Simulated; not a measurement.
# C2H2BBe at 2 levels of theory: results, times and hardware

C2H2BBe (SMILES [BeH][B+]C#C) has 6 atoms, and is taken here with a charge of +1 and with spin multiplicity 1. A run at the r²SCAN-D4/def2-SVP level (61 basis functions) finished in 2.6 s, on 1 thread of an Intel Xeon at 2.5 GHz (Skylake/Cascade Lake). Every run below took under ten seconds.

Neighbour distances include: C–C 1.23 Å, B–C 1.43 Å, Be–B 1.87 Å, C–H 1.06 Å. Single points, computed with an electronic-structure code. Each run used 1 thread of an Intel Xeon at 2.5 GHz (Skylake/Cascade Lake).

| Method | Basis | Energy (hartree) | Wall time | Notes |
| --- | --- | --- | --- | --- |
| r²SCAN-D4 | def2-SVP (61 functions) | −116.39886 | 2.6 s | no search from other starts |
| HF | STO-3G (22 functions) | −114.41901 | 0.34 s |  |

No cost ratio is given, since the runs differ in settings.

The r²SCAN-D4/def2-SVP run was launched with `dft run input.yaml --threads 1 --pin off --max-ram 2610MiB --events-out events.jsonl --progress --plain --runs-dir runs`.

Times are wall-clock times, each measured once on a shared host, where other jobs can slow it. The times of the program are those of a development build of December 2026. Unless noted, its times include a search for a lower state from other starts. The results hold for the settings shown, and need not be converged.
